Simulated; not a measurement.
# The cost of calculations on P3

P3 has 3 atoms, and is taken here with a charge of +1 and with spin multiplicity 5, which need not be its ground state. A run at the B2PLYP/def2-QZVPP level (210 basis functions) took 96 s, on 1 thread of an Arm Neoverse V2. Every run below took under ten minutes.

Neighbour distances: P–P 2.06 Å. Single points, run with an electronic-structure code.

| Method | Basis | Energy (hartree) | Correlation energy (hartree) | Wall time | Hardware | Notes |
| --- | --- | --- | --- | --- | --- | --- |
| BLYP | def2-QZVPP (210 functions) | −1023.69217 | – | 1.7 min | 1 thread, Arm Neoverse V2 | unrestricted |
| PBE | def2-QZVPP (210 functions) | −1023.20955 | – | 94 s | 1 thread, Arm Neoverse V2 | unrestricted |
| B97M-V | def2-QZVPP (210 functions) | −1023.40554 | – | 5.1 min | 1 thread, Arm Neoverse V2 | unrestricted |
| r²SCAN | def2-QZVPP (210 functions) | −1023.59546 | – | 3.8 min | 1 thread, Arm Neoverse V2 | unrestricted |
| HF | def2-QZVPP (210 functions) | −1021.90803 | – | 80 s | 1 thread, Arm Neoverse V2 | unrestricted |
| B3LYP | def2-QZVPP (210 functions) | −1023.72248 | – | 81 s | 1 thread, Arm Neoverse V2 | unrestricted |
| PBE0 | def2-QZVPP (210 functions) | −1023.28350 | – | 60 s | 1 thread, Arm Neoverse V2 | unrestricted |
| ωB97M-V | def2-QZVPP (210 functions) | −1023.60541 | – | 2.9 min | 1 thread, Arm Neoverse V2 | unrestricted |
| B2PLYP | def2-QZVPP (210 functions) | −1023.30515 | – | 96 s | 1 thread, Arm Neoverse V2 | 15 frozen orbitals; unrestricted |
| RPA@PBE | cc-pVDZ (54 functions) | −1022.28803 | −0.48241 | 35 s | 1 thread, Arm Neoverse V1 | 15 frozen orbitals; unrestricted |
| CCSD | cc-pVDZ (54 functions) | −1022.13675 | −0.30051 | 17 s | 1 thread, Arm Neoverse V1 | 15 frozen orbitals; restricted open-shell; density fitting |

No ratio to PBE/def2-QZVPP is drawn for the higher levels, because of different hardware or settings or searches for a lower state. ⟨S²⟩ of the unrestricted determinant reaches 6.28, against 6.00 for a pure spin state.

The B2PLYP/def2-QZVPP run was launched with `dft run in.yaml --threads 1 --pin off --events-out ev --progress --plain --max-ram 2393MiB`.

Times are wall-clock times, each measured once on a shared host, where other jobs can slow it. The times of the program are those of a development build of December 2026. Unless noted, its times include a search for a lower state from other starts. Results belong to these settings; their convergence is not shown here.
